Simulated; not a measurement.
# MnGe64: results and run times by method

The system is a supercell of composition MnGe64 with a charge of +1 per cell. A run at the HSE06 level (65 atoms, 1×1×1 shifted k mesh) needed 2.7 min, on one NVIDIA GB300 GPU and 8 threads of an Arm Neoverse V2. Every run below took under five minutes.

Cell: 65 atoms, edges of 11.351 Å, angles of 90°, 22.50 Å³ per atom. Single point with forces, populations and analysis of states, run with an electronic-structure code. Settings: plane waves to 420 eV with PAW; a 1×1×1 shifted k mesh; spin-polarised; symmetry off. HSE06 took 2.7 min on one NVIDIA GB300 GPU and 8 threads of an Arm Neoverse V2. Result: largest force 0.400 eV/Å.

At one k point in this cell, the results of HSE06 may be off.

Starting cell: 65 atoms, edges of 11.351 Å, angles of 90°, 22.50 Å³ per atom. Its atoms' positions may differ from those above. Relaxation of the atoms, run with an electronic-structure code. Further output: populations. Settings: plane waves to 420 eV with PAW; a 1×1×1 shifted k mesh; spin-polarised; symmetry off. PBEsol took 18 s on one NVIDIA GB300 GPU and 8 threads of an Arm Neoverse V2. Result: gap 0.19 eV, net moment 4.00 μB.

The HSE06 run was launched with `dft run in.yaml --threads 8 --pin off --max-ram 118750MiB --runs-dir r --events-out ev --progress --plain --backend cuda --devices 0,`.

Times are wall-clock times, each measured once on a shared host, where other jobs can slow it. Other jobs may have used the GPU too. The program was a development build of December 2026, and later builds may differ in speed. With spin, its times can include a search for a lower state. Gaps lie between the cell's highest filled and lowest empty level on the k mesh. The results hold for the settings shown, and need not be converged.
